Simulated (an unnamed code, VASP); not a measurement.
# Timings for In2SbN: PBE, HSE06 and more

The system is a crystal of composition In2SbN. A run at the HSE06 level (4 atoms, 6×6×2 k mesh) finished in 57 min in VASP, with 1 MPI rank on an Intel Xeon 6975P-C (Granite Rapids).

Cell: 4 atoms, space group P3m1, edges of 3.923, 3.923 and 7.180 Å, angles of 90°, 90° and 120°, 23.92 Å³ per atom. Single points with forces and stress, run with VASP 6.6.1. Settings: no spin polarisation. Hardware for each run: 1 MPI rank on an Intel Xeon 6975P-C (Granite Rapids).

| Method | Basis | k mesh | Gap (eV) | Pressure (GPa) | Largest force (eV/Å) | Wall time | Notes |
| --- | --- | --- | --- | --- | --- | --- | --- |
| PBE | PAW (In_d, N, Sb), 600 eV | 6×6×4 | none | 2.1 | 0.169 | 55 s | also fields on a grid |
| r²SCAN | PAW (In_d, N, Sb), 520 eV | 6×6×4 | none | 0.1 | 0.029 | 2.6 min |  |
| HSE06 | PAW (In_d, N, Sb), 520 eV | 6×6×2 | none | −1.0 | 0.162 | 57 min | also fields on a grid |

No ratio to PBE is drawn for r²SCAN or HSE06, since the runs differ in settings. The times of r²SCAN and HSE06 include a first step with PBE, which took 24 s and 17 s.

Starting cell: 8 atoms, space group P3m1, edges of 4.054, 4.054 and 14.004 Å, angles of 90°, 90° and 120°, 24.91 Å³ per atom. Relaxation of cell and atoms, computed with the unnamed code. Settings: plane waves to 500 eV with PAW; a 6×6×2 k mesh; no spin polarisation; r²SCAN. Result: relaxed volume 24.05 Å³/atom, no gap.

Each step of the HSE06 run was launched with `mpirun -np 1 vasp_std > vasp.out`.

Times are wall-clock times, each measured once on a host shared with other jobs, which makes it rough. The unnamed code was a development build of December 2026. The results hold for the settings shown, and need not be converged.
